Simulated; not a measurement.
# Ge3F4: results and run times by method

Ge3F4 has 7 atoms, and is taken here with a charge of −1 and with spin multiplicity 2. A run at the RPA@PBE/def2-SVPD level (206 basis functions) needed 20 s, on 4 threads of an Arm Neoverse V2, building on an earlier run. Every run below took under a minute.

Neighbour distances: Ge–Ge 2.52 to 2.73 Å, Ge–F 1.85 to 1.86 Å. Single points, computed with an electronic-structure code. Settings: unrestricted; no search from other starts. Hardware for each run: 4 threads of an Arm Neoverse V2.

| Method | Basis | Energy (hartree) | Correlation energy (hartree) | Wall time | Notes |
| --- | --- | --- | --- | --- | --- |
| PBE-D4 | def2-SVPD (206 functions) | −6628.28425 | – | 6.5 s | started from an earlier run |
| r²SCAN | STO-3G (74 functions) | −6552.71646 | – | 7.0 s |  |
| HF | 6-31G (117 functions) | −6622.96000 | – | 3.3 s |  |
| B3LYP-D4 | 6-31G (117 functions) | −6629.63646 | – | 5.5 s |  |
| PBE0-D4 | def2-SVPD (206 functions) | −6628.40641 | – | 12 s | started from an earlier run |
| B2PLYP | def2-TZVPD (322 functions) | −6629.51257 | – | 37 s | 31 frozen orbitals; started from an earlier run |
| MP2 | def2-SVPD (206 functions) | −6624.42104 | −1.45329 | 19 s | 31 frozen orbitals; started from an earlier run |
| RPA@PBE | def2-SVPD (206 functions) | −6624.95085 | −2.11167 | 20 s | 31 frozen orbitals; started from an earlier run |

On like hardware and at like settings, B3LYP-D4/6-31G took about 1.7 times as long as HF/6-31G. No ratio to HF/6-31G is drawn for the other higher levels, since the runs differ in settings.

The RPA@PBE/def2-SVPD run was launched with `dft run in.yaml --threads 4 --pin off --events-out ev --progress --plain --max-ram 4787MiB`.

Each time is the wall time of a single run on a shared host, where other jobs can slow it. The times of the program are those of a development build of December 2026. The results hold for the settings shown, and need not be converged.
